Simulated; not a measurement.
# What HF and r²SCAN cost for CuSi2NH6

CuSi2NH6 (SMILES [SiH3][N]([SiH3])[Cu]) has 10 atoms, and is taken here as neutral and with spin multiplicity 1. A run at the r²SCAN-D4/def2-SVP level (111 basis functions) needed 2.1 s, on 2 threads of an Intel Xeon Platinum 8488C (Sapphire Rapids). Every run below took under ten seconds.

Neighbour distances: Cu–N 1.85 Å, Si–N 1.72 Å, Si–H 1.47 to 1.48 Å. Single points, computed with an electronic-structure code. Hardware for each run: 2 threads of an Intel Xeon Platinum 8488C (Sapphire Rapids).

| Method | Basis | Energy (hartree) | HOMO–LUMO gap (eV) | Wall time | Notes |
| --- | --- | --- | --- | --- | --- |
| r²SCAN-D4 | def2-SVP (111 functions) | −2277.31036 | 1.84 | 2.1 s | no search from other starts |
| HF | STO-3G (47 functions) | −2248.82864 | – | 2.8 s |  |

No cost ratio is given, since the runs differ in settings.

The r²SCAN-D4/def2-SVP run was launched with `dft run input.yaml --threads 2 --pin off --max-ram 5220MiB --events-out events.jsonl --progress --plain --runs-dir runs`.

Each time is the wall time of a single run on a shared host, where other jobs can slow it. The program was a development build of December 2026, and later builds may differ in speed. Unless noted, its times include a search for a lower state from other starts. Results belong to these settings; their convergence is not shown here.
